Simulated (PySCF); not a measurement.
# C8H8S at 3 levels of theory: results, times and hardware

C8H8S (SMILES CSC1c2ccccc21) has 17 atoms, and is taken here as neutral and with spin multiplicity 1. A TDDFT calculation at the B3LYP/def2-SVPD level (251 basis functions) needed 43 s in PySCF, on 1 thread of an Arm Neoverse V1.

Neighbour distances: C–S 1.82 Å, C–C 1.36 to 1.49 Å, C–H 1.08 to 1.09 Å. TDDFT calculations with polarisability, run with PySCF 2.14.0 (with in-house routines). Settings: density fitting. Hardware for each run: 1 thread of an Arm Neoverse V1.
- B3LYP (def2-SVPD, 251 functions; 6 singlets and 5 triplets; Tamm–Dancoff): 43 s; lowest singlet excitation 4.35 eV, HOMO–LUMO gap 5.19 eV
- LC-ωPBE (STO-3G, 57 functions; 1 singlet and 5 triplets): 12 s; lowest singlet excitation 6.32 eV, HOMO–LUMO gap 10.81 eV
- PBE0 (def2-SVPD, 251 functions; 6 singlets and 2 triplets; also fields on a grid): 59 s; lowest singlet excitation 4.48 eV, HOMO–LUMO gap 5.57 eV

No ratio to B3LYP/def2-SVPD is drawn for LC-ωPBE/STO-3G or PBE0/def2-SVPD, since the runs differ in settings.

Each time is the wall time of a single run on a shared host, where other jobs can slow it. Results belong to these settings; their convergence is not shown here.
